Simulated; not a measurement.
# The cost of calculations on C8H23N3Si

C8H23N3Si has 35 atoms, and is taken here with a charge of +1 and with spin multiplicity 2. A run at the B3LYP-D4/def2-TZVP level (516 basis functions) finished in 4.0 s, on one NVIDIA H100 GPU and 2 threads of an AMD EPYC 7R13 (Zen 3), building on an earlier run.

Neighbour distances include: Si–N 1.75 to 1.76 Å, Si–C 1.90 Å, C–N 1.45 Å, C–C 1.54 Å. Single points, run with an electronic-structure code. Settings: def2-TZVP (516 functions); unrestricted; no search from other starts; density fitting. Each run used one NVIDIA H100 GPU and 2 threads of an AMD EPYC 7R13 (Zen 3).

| Method | Energy (hartree) | Wall time | Notes |
| --- | --- | --- | --- |
| PBE-D4 | −771.66529 | 3.5 s | started from an earlier run |
| B3LYP-D4 | −772.51378 | 4.0 s | started from an earlier run |
| PBE0-D4 | −771.74240 | 7.0 s |  |

No ratio to PBE-D4 is drawn for B3LYP-D4 or PBE0-D4, because of different settings or a start from an earlier run.

The B3LYP-D4 run was launched with `dft run in.yaml --threads 2 --pin off --events-out ev --progress --plain --max-ram 22528MiB --backend cuda --devices 0, --max-vram 18GiB`.

Each time is the wall time of a single run on a shared host, where other jobs can slow it. Other jobs may have used the GPU too. The program was a development build of December 2026, and later builds may differ in speed. Results belong to these settings; their convergence is not shown here.
